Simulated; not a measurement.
# The cost of calculations on AlH3TeO

AlH3TeO (SMILES [OH][AlH][TeH]) has 6 atoms, and is taken here as neutral and with spin multiplicity 1. A run at the CCSD(T)/def2-TZVPP level (165 basis functions) took 45 s, on 2 threads of an Arm Neoverse V2. Every run below took under a minute.

Neighbour distances include: Al–Te 2.52 Å, Al–O 1.69 Å, Te–H 1.66 Å, Al–H 1.58 Å. Single points, computed with an electronic-structure code. Settings: def2-TZVPP (165 functions); core potential. Hardware for each run: 2 threads of an Arm Neoverse V2.

| Method | Energy (hartree) | Correlation energy (hartree) | HOMO–LUMO gap (eV) | Wall time | Notes |
| --- | --- | --- | --- | --- | --- |
| PBE-D4 | −587.38486 | – | – | 1.7 s |  |
| r²SCAN-D4 | −587.65215 | – | – | 3.5 s |  |
| B3LYP-D4 | −587.73322 | – | – | 2.2 s |  |
| PBE0-D4 | −587.42716 | – | 5.87 | 2.1 s |  |
| ωB97M-V | −587.53724 | – | – | 7.5 s |  |
| CCSD(T) | −586.46697 | −0.80212 | – | 45 s | 10 frozen orbitals |

At the same numerical settings on the same kind of machine, r²SCAN-D4 took about 2.1 times as long as PBE-D4, ωB97M-V about 4.4 times and CCSD(T) about 26 times.

The CCSD(T) run was launched with `dft run in.yaml --threads 2 --pin off --events-out ev --progress --plain --max-ram 4352MiB`.

Each time is the wall time of a single run on a shared host, where other jobs can slow it. The times of the program are those of a development build of December 2026. Unless noted, its times include a search for a lower state from other starts. The results hold for the settings shown, and need not be converged.
